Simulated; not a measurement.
# LiAl15N16: results and run times by method

The system is a supercell of composition LiAl15N16 with a charge of −1 per cell. A run at the HSE06 level (32 atoms, 1×1×1 shifted k mesh) finished in 54 s, on one NVIDIA H100 GPU and 2 threads of an AMD EPYC 7R13 (Zen 3), building on an earlier run.

Cell: 32 atoms, edges of 6.260, 6.260 and 10.036 Å, angles of 90°, 90° and 120°, 10.65 Å³ per atom. Single points with forces, computed with an electronic-structure code. Settings: a 1×1×1 shifted k mesh; spin-polarised; total moment held. Hardware for each run: one NVIDIA H100 GPU and 2 threads of an AMD EPYC 7R13 (Zen 3).
- LDA (plane waves to 420 eV with PAW): 33 s; gap 0.24 eV, largest force 0.168 eV/Å, net moment 1.00 μB
- PBE (plane waves to 550 eV with PAW): 27 s; gap 0.34 eV, largest force 0.015 eV/Å, net moment 1.00 μB
- r²SCAN (plane waves to 500 eV with PAW): 26 s; gap 0.66 eV, largest force 0.222 eV/Å, net moment 1.00 μB
- HSE06 (plane waves to 420 eV with PAW; started from an earlier run; also populations, field gradients and analysis of states): 54 s; gap 1.59 eV, largest force 0.383 eV/Å, net moment 1.00 μB

No ratio to PBE is drawn for r²SCAN or HSE06, since the runs differ in settings. From LDA to HSE06 the gap goes from 0.24 to 1.59 eV. At one k point in this cell, the results of HSE06 may be off.

Each time is the wall time of a single run on a host shared with other jobs, which makes it rough. Other jobs may have used the GPU too. The program was a development build of December 2026, and later builds may differ in speed. With spin, its times can include a search for a lower state. Gaps lie between the cell's highest filled and lowest empty level on the k mesh. The 1×1×1 mesh is coarse, and a denser one would cost more. Results belong to these settings; their convergence is not shown here.
